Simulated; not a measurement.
# Timings for C2H8B2O: LDA and B3LYP

C2H8B2O (SMILES BC(B)(C)O) has 13 atoms, and is taken here as neutral and with spin multiplicity 1. A geometry optimisation at the B3LYP-D4/def2-SVP level (110 basis functions) took 55 s, on 2 threads of an Arm Neoverse V2. Every run below took under a minute.

Neighbour distances at the start include: C–O 1.40 Å, C–C 1.56 Å, B–C 1.53 to 1.59 Å, O–H 0.93 Å. Geometry optimisations, computed with an electronic-structure code.

| Method | Basis | Energy (hartree) | Dipole (D) | Wall time | Hardware | Notes |
| --- | --- | --- | --- | --- | --- | --- |
| LDA | STO-3G (33 functions) | −201.43061 | 2.16 | 44 s | 1 thread, Arm Neoverse V1 | unrestricted |
| B3LYP-D4 | def2-SVP (110 functions) | −205.75685 | 2.27 | 55 s | 2 threads, Arm Neoverse V2 |  |

No cost ratio is given, since the runs differ in hardware and settings.

The B3LYP-D4/def2-SVP run was launched with `dft run input.yaml --threads 2 --pin off --max-ram 3072MiB --backend cpu --events-out ev --progress --plain --runs-dir out`.

Times are wall-clock times, each measured once on a host shared with other jobs, which makes it rough. The times of the program are those of a development build of December 2026. Unless noted, its times include a search for a lower state from other starts. The results hold for the settings shown, and need not be converged.
